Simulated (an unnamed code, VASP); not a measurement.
# The cost of calculations on AgCl

The system is a crystal of composition AgCl. A run at the G₀W₀@PBE level (2 atoms, 4×4×4 k mesh) finished in 3.1 min in VASP, with 1 MPI rank on an AMD EPYC (Zen 5).

Cell: 2 atoms, space group F-43m, edges of 4.233 Å, angles of 60°, 26.82 Å³ per atom. Single points, run with VASP 6.6.1. Settings: no spin polarisation.

| Method | Basis | k mesh | Gap (eV) | Pressure (GPa) | Wall time | Hardware | Notes |
| --- | --- | --- | --- | --- | --- | --- | --- |
| LDA | PAW (Ag, Cl), 520 eV | 6×6×6 | 0.97 | −4.0 | 4.3 s | 1 MPI rank, Intel Xeon 6975P-C (Granite Rapids) | also fields on a grid |
| PBE | PAW (Ag, Cl), 520 eV | 6×6×6 | 1.25 | 1.1 | 5.6 s | 1 MPI rank, Intel Xeon 6975P-C (Granite Rapids) | also fields on a grid |
| r²SCAN | PAW (Ag, Cl), 520 eV | 6×6×6 | 1.60 | 0.0 | 20 s | 1 MPI rank, Intel Xeon 6975P-C (Granite Rapids) | also fields on a grid |
| HF | PAW (Ag, Cl), 520 eV | 6×6×6 | 10.05 | 6.7 | 44 min | 1 MPI rank, Intel Xeon Platinum 8375C (Ice Lake) | also fields on a grid |
| HSE06 | PAW (Ag, Cl), 520 eV | 6×6×6 | 2.70 | 0.9 | 23 min | 1 MPI rank, Intel Xeon Platinum 8259CL (Cascade Lake) | also fields on a grid |
| PBE0 | PAW (Ag, Cl), 520 eV | 4×4×4 | 3.43 | 0.9 | 3.7 min | 1 MPI rank, Intel Xeon 6975P-C (Granite Rapids) |  |
| G₀W₀@PBE | PAW (Ag_GW, Cl_GW), 500 eV | 4×4×4 | 2.84 | – | 3.1 min | 1 MPI rank, AMD EPYC (Zen 5) | 80 bands; screening to 150 eV; PRECFOCK = Fast |
| G₀W₀@r²SCAN | PAW (Ag_GW, Cl_GW), 500 eV | 2×2×2 | 2.61 | – | 74 s | 1 MPI rank, Intel Xeon (Emerald Rapids) | 149 bands; screening to 200 eV; PRECFOCK = Fast |

No ratio to PBE is drawn for the higher levels, since the runs differ in hardware or settings. The gap is 1.45 eV wider with HSE06 than with PBE. The 2.84 eV of G₀W₀@PBE is a quasiparticle gap; its starting point has 1.25 eV. The times of r²SCAN, HF, HSE06 and PBE0 include a first step with PBE, which took 4.8 s, 9.6 s, 9.5 s and 3.7 s. Of the 74 s for G₀W₀@r²SCAN, the GW step itself took 26 s.

The cell is the same as above. Single points with forces and stress, run with the unnamed code. Settings: a 6×6×6 k mesh; no spin polarisation.

| Method | Basis | Gap (eV) | Pressure (GPa) | Notes |
| --- | --- | --- | --- | --- |
| PBE | PAW, 420 eV | 1.25 | 1.2 |  |
| r²SCAN | PAW, 500 eV | 1.65 | 0.0 |  |
| HF | PAW, 420 eV | 10.12 | 7.1 | also bands on a path |
| HSE06 | PAW, 420 eV | 2.71 | 1.1 | also bands on a path and fields on a grid |

No ratio to PBE is drawn for r²SCAN or HSE06, since the runs differ in hardware and settings. From PBE to HSE06 the gap goes from 1.25 to 2.71 eV.

The starting cell is the same as above. Relaxation of cell and atoms, computed with VASP 6.6.1. Settings: plane waves to 600 eV with PAW (Ag, Cl); a 4×4×4 k mesh; no spin polarisation. HSE06 took 49 min with 1 MPI rank on an Intel Xeon Platinum 8259CL (Cascade Lake). Result: relaxed volume 27.65 Å³/atom, gap 2.74 eV.

The time of HSE06 includes a first step with PBE, which took 16 s.

Starting cell: 2 atoms, space group F-43m, edges of 4.284 Å, angles of 60°, 27.80 Å³ per atom. Relaxations of cell and atoms, computed with VASP 6.6.1. Settings: plane waves to 600 eV with PAW (Ag, Cl); a 6×6×6 k mesh; no spin polarisation. Each one ran with 1 MPI rank on an Intel Xeon Platinum 8259CL (Cascade Lake).

| Method | Relaxed volume (Å³/atom) | Gap (eV) | Wall time |
| --- | --- | --- | --- |
| PBEsol | 25.45 | 1.03 | 62 s |
| r²SCAN | 26.80 | 1.60 | 4.6 min |

No ratio is drawn from the two times, since the runs differ in settings. The cell relaxes to 26.80 Å³ per atom with r²SCAN, against 25.45 with PBEsol. The time of r²SCAN includes a first step with PBE, which took 18 s.

Each step of the G₀W₀@PBE run was launched with `mpirun -np 1 vasp_std > vasp.out`.

Each time is the wall time of a single run on a shared host, where other jobs can slow it. Gaps are read on the k mesh, which can miss the band edges. The 2×2×2 mesh is coarse, and a denser one would cost more. The results hold for the settings shown, and need not be converged.
